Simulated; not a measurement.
# Lu3Ru at 2 levels of theory: results, times and hardware

The system is a crystal of composition Lu3Ru. A relaxation of cell and atoms at the r²SCAN level (16 atoms, 6×4×6 k mesh) took 22 min, on 4 threads of an Arm Neoverse V2.

Starting cell: 16 atoms, space group Pnma, edges of 7.220, 8.913 and 6.136 Å, angles of 90°, 24.68 Å³ per atom. Relaxations of cell and atoms, run with an electronic-structure code. Settings: a 6×4×6 k mesh; no spin polarisation.

| Method | Basis | Relaxed volume (Å³/atom) | Gap (eV) | Wall time | Hardware |
| --- | --- | --- | --- | --- | --- |
| PBE | PAW, 420 eV | 24.65 | none | 25 min | 4 threads, Intel Xeon at 2.5 GHz (Skylake/Cascade Lake) |
| r²SCAN | PAW, 500 eV | 24.24 | none | 22 min | 4 threads, Arm Neoverse V2 |

No cost ratio is given, since the runs differ in hardware and settings.

The r²SCAN run was launched with `dft run input.yaml --threads 4 --pin off --max-ram 8192MiB --backend cpu --events-out ev --progress --plain --runs-dir out`.

Each time is the wall time of a single run on a host shared with other jobs, which makes it rough. The times of the program are those of a development build of December 2026. The results hold for the settings shown, and need not be converged.
